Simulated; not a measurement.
# BSi2H6F at 2 levels of theory: results, times and hardware

BSi2H6F (SMILES [BH3-][Si+](F)[SiH3]) has 10 atoms, and is taken here as neutral and with spin multiplicity 1. A run at the r²SCAN-D4/def2-SVP level (94 basis functions) finished in 2.9 s, on 1 thread of an Arm Neoverse V2.

Neighbour distances include: Si–Si 2.33 Å, Si–F 1.64 Å, B–Si 1.95 Å, Si–H 1.47 Å. Single points, run with an electronic-structure code. Hardware for each run: 1 thread of an Arm Neoverse V2.

| Method | Basis | Energy (hartree) | Wall time | Notes |
| --- | --- | --- | --- | --- |
| r²SCAN-D4 | def2-SVP (94 functions) | −706.86901 | 2.9 s | no search from other starts |
| HF | STO-3G (34 functions) | −697.07697 | 0.18 s |  |

No cost ratio is given, since the runs differ in settings.

The r²SCAN-D4/def2-SVP run was launched with `dft run input.yaml --threads 1 --pin off --max-ram 2610MiB --events-out events.jsonl --progress --plain --runs-dir runs`.

Times are wall-clock times, each measured once on a shared host, where other jobs can slow it. The times of the program are those of a development build of December 2026. Unless noted, its times include a search for a lower state from other starts. Results belong to these settings; their convergence is not shown here.
